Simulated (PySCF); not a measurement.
# C5H7NO at 2 levels of theory: results, times and hardware

C5H7NO (SMILES CC#CCNC=O) has 14 atoms, and is taken here as neutral and with spin multiplicity 1. A TDDFT calculation at the mPW1PW91/pcJ-1 level (259 basis functions) finished in 30 s in PySCF, on 1 thread of an Arm Neoverse V1. Every run below took under a minute.

Neighbour distances include: C–O 1.21 Å, C–N 1.34 to 1.45 Å, C–C 1.20 to 1.45 Å, N–H 1.01 Å. TDDFT calculation with polarisability, computed with PySCF 2.14.0 (with in-house routines). Settings: pcJ-1 (259 functions); density fitting. mPW1PW91 (6 singlets and 5 triplets; Tamm–Dancoff) took 30 s on 1 thread of an Arm Neoverse V1. Result: lowest singlet excitation 5.93 eV, HOMO–LUMO gap 7.98 eV.

The geometry is the same as above. NMR calculation with field gradients, computed with PySCF 2.14.0 (with in-house routines). Settings: MINI (42 functions); density fitting; continuum solvent, chloroform. ωB97X-D took 5.0 s on 1 thread of an Arm Neoverse V1. Result: mean C shielding 170.7 ppm, mean H shielding 26.58 ppm, HOMO–LUMO gap 11.54 eV.

Each time is the wall time of a single run on a shared host, where other jobs can slow it. The results hold for the settings shown, and need not be converged.
